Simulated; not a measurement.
# P47Te at 2 levels of theory: results, times and hardware

The system is a slab of composition P47Te. A run at the HSE06 level (48 atoms, 1×1×1 k mesh) took 11 min, on 7 threads of an Arm Neoverse V2.

Starting cell: 48 atoms, edges of 13.141, 13.298 and 18.000 Å, angles of 90°. Relaxation of the atoms, run with an electronic-structure code. Further output: populations. Settings: plane waves to 420 eV with PAW; a 1×1×1 k mesh; spin-polarised. PBEsol took 5.3 min on 7 threads of an Arm Neoverse V2. Result: gap 0.18 eV, net moment 1.00 μB.

Cell: 48 atoms, edges of 13.141, 13.298 and 18.000 Å, angles of 90°. Its atoms' positions may differ from those above. Single point with forces, populations and analysis of states, computed with an electronic-structure code. Settings: plane waves to 420 eV with PAW; a 1×1×1 k mesh; spin-polarised. HSE06 took 11 min on 7 threads of an Arm Neoverse V2. Result: largest force 0.437 eV/Å.

At one k point in this cell, the results of HSE06 may be off.

The HSE06 run was launched with `dft run in.yaml --threads 7 --pin off --max-ram 13300MiB --runs-dir r --events-out ev --progress --plain`.

Each time is the wall time of a single run on a host shared with other jobs, which makes it rough. The times of the program are those of a development build of December 2026. With spin, its times can include a search for a lower state. Gaps lie between the cell's highest filled and lowest empty level on the k mesh. The results hold for the settings shown, and need not be converged.
